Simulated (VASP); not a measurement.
# What PBE and r²SCAN cost for LaSbO4

The system is a periodic cell of composition LaSbO4. A run at the r²SCAN level (24 atoms, 5×5×2 k mesh) finished in 12 min in VASP, on one NVIDIA H100 GPU and 4 MPI ranks on an AMD EPYC 7R13 (Zen 3).

Cell: 24 atoms, space group P2_1/c, edges of 5.411, 5.086 and 13.623 Å, angles of 90°, 109.3° and 90°, 14.75 Å³ per atom. Single points with forces, stress and field gradients, computed with VASP 6.6.1. Settings: a 5×5×2 k mesh; no spin polarisation.

| Method | Basis | Gap (eV) | Pressure (GPa) | Largest force (eV/Å) | Wall time | Hardware | Notes |
| --- | --- | --- | --- | --- | --- | --- | --- |
| PBE+U | PAW (La, O, Sb), 520 eV | 3.28 | 5.5 | 0.477 | 11 min | 4 MPI ranks, AMD EPYC 7R13 (Zen 3) | U = 2 eV on La |
| r²SCAN | PAW (La, O, Sb), 580 eV | 3.84 | 0.1 | 0.018 | 12 min | 1 × NVIDIA H100 + 4 MPI ranks, AMD EPYC 7R13 (Zen 3) |  |

No cost ratio is given, since the runs differ in hardware and settings. The time of r²SCAN includes a first step with PBE, which took 4.9 min. A busy host probably lengthened the run of r²SCAN.

Each step of the r²SCAN run was launched with `mpirun -np 4 vasp_std > vasp.out`.

Times are wall-clock times, each measured once on a shared host, where other jobs can slow it. Other jobs may have used the GPU too. Gaps are read on the k mesh, which can miss the band edges. The results hold for the settings shown, and need not be converged.
